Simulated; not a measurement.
# CH4FO2Si: results and run times by method

CH4FO2Si (SMILES O[CH][SiH](O)F) has 9 atoms, and is taken here as neutral and with spin multiplicity 2. A run at the r²SCAN-D4/def2-SVP level (94 basis functions) took 2.6 s, on 2 threads of an Arm Neoverse V2.

Neighbour distances include: Si–F 1.61 Å, Si–O 1.63 Å, Si–C 1.84 Å, C–O 1.35 Å. Single points, computed with an electronic-structure code. Settings: unrestricted. Hardware for each run: 2 threads of an Arm Neoverse V2.

| Method | Basis | Energy (hartree) | Wall time | Notes |
| --- | --- | --- | --- | --- |
| r²SCAN-D4 | def2-SVP (94 functions) | −579.86609 | 2.6 s | no search from other starts |
| HF | STO-3G (33 functions) | −571.03709 | 0.14 s |  |

No cost ratio is given, since the runs differ in settings.

The r²SCAN-D4/def2-SVP run was launched with `dft run input.yaml --threads 2 --pin off --max-ram 4350MiB --events-out events.jsonl --progress --plain --runs-dir runs`.

Each time is the wall time of a single run on a host shared with other jobs, which makes it rough. The program was a development build of December 2026, and later builds may differ in speed. Unless noted, its times include a search for a lower state from other starts. The results hold for the settings shown, and need not be converged.
